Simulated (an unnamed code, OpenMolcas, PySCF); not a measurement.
# Timings for C3H9BO3: PBE, CCSD(T) and more

C3H9BO3 (SMILES COB(OC)OC) has 16 atoms, and is taken here as neutral and with spin multiplicity 1. A run at the CCSD(T)/def2-TZVPP level (343 basis functions) finished in 18 s in the unnamed code, on one NVIDIA H100 GPU and 2 threads of an AMD EPYC 7R13 (Zen 3).

Neighbour distances: C–O 1.41 Å, B–O 1.36 Å, C–H 1.09 Å. Single points, run with the unnamed code. Hardware for each run: one NVIDIA H100 GPU and 2 threads of an AMD EPYC 7R13 (Zen 3).

| Method | Basis | Energy (hartree) | Correlation energy (hartree) | HOMO–LUMO gap (eV) | Wall time | Notes |
| --- | --- | --- | --- | --- | --- | --- |
| LDA | def2-TZVPP (343 functions) | −367.51844 | – | 6.75 | 5.0 s |  |
| revPBE-D4 | def2-TZVPP (343 functions) | −370.44155 | – | 6.83 | 3.3 s |  |
| B97M-V | def2-TZVPP (343 functions) | −370.48031 | – | 7.42 | 7.0 s |  |
| r²SCAN-D4 | def2-TZVPP (343 functions) | −370.33566 | – | 7.77 | 6.0 s | also forces |
| HSE06-D4 | def2-TZVPP (343 functions) | −370.09963 | – | 8.39 | 4.4 s |  |
| PBE0-D4 | def2-TZVPP (343 functions) | −370.11940 | – | 9.17 | 6.5 s |  |
| r²SCAN0-D4 | def2-TZVPP (343 functions) | −370.29260 | – | 9.83 | 7.0 s |  |
| PBE-QIDH | def2-TZVPP (343 functions) | −370.06301 | – | – | 8.0 s | 7 frozen orbitals |
| MP2 | def2-QZVPP (669 functions) | −369.84185 | −1.41609 | – | 8.0 s | 7 frozen orbitals |
| RPA@PBE | def2-TZVPP (343 functions) | −370.44667 | −2.11685 | – | 10 s | 7 frozen orbitals |
| CCSD(T) | def2-TZVPP (343 functions) | −369.82438 | −1.41647 | – | 18 s | 7 frozen orbitals |

No ratio to LDA/def2-TZVPP is drawn for the higher levels, because of different settings or a GPU on a shared host.

Neighbour distances: C–O 1.41 Å, B–O 1.36 Å, C–H 1.09 Å. Single points, computed with PySCF 2.14.0. Settings: 6-31G* (116 functions).

| Method | Energy (hartree) | HOMO–LUMO gap (eV) | Hardware | Notes |
| --- | --- | --- | --- | --- |
| PBE | −369.91517 | 7.73 | 1 thread, Intel Xeon at 2.5 GHz (Skylake/Cascade Lake) |  |
| r²SCAN | −370.16075 | 8.58 | 1 thread, Intel Xeon at 2.5 GHz (Skylake/Cascade Lake) |  |
| B3LYP | −370.38057 | 9.91 | 1 thread, Intel Xeon at 2.5 GHz (Skylake/Cascade Lake) |  |
| B2PLYP | −369.98606 | – | 1 thread, Arm Neoverse V2 | 7 frozen orbitals |

The geometry is the same as just above. Single point, run with the unnamed code. Settings: ANO-RCC-MB (44 functions). CCSDT (7 frozen orbitals) took 72 s on 1 thread of an Intel Xeon Platinum 8259CL (Cascade Lake). Result: energy −368.42938 hartree, correlation energy −0.38334 hartree.

The geometry is the same as just above. Single points, computed with OpenMolcas 26.06. Settings: 6-31G* (116 functions). Hardware for each run: 1 thread of an AMD EPYC 7R43 (Zen 3).

| Method | Energy (hartree) | Correlation energy (hartree) | HOMO–LUMO gap (eV) | Notes |
| --- | --- | --- | --- | --- |
| PBE | −369.91517 | – | 7.73 | also forces |
| r²SCAN | −370.16074 | – | 8.58 | also forces |
| HF | −368.24789 | – | 18.63 | also forces |
| PBE0 | −369.95052 | – | 10.47 | also forces |
| B2PLYP | −369.98606 | – | – | 7 frozen orbitals |
| MP2 | −369.22632 | −0.97842 | – | 7 frozen orbitals |

No ratio to PBE is drawn for the higher levels, because of different settings or possibly different loads on the hosts.

The CCSD(T)/def2-TZVPP run was launched with `dft run in.yaml --threads 2 --pin off --events-out ev --progress --plain --max-ram 32768MiB --backend cuda --devices 0, --max-vram 18GiB`.

Each time is the wall time of a single run on a host shared with other jobs, which makes it rough. Other jobs may have used the GPU too. The times of the unnamed code are those of a development build of December 2026. Unless noted, its times include a search for a lower state from other starts. Results belong to these settings; their convergence is not shown here.
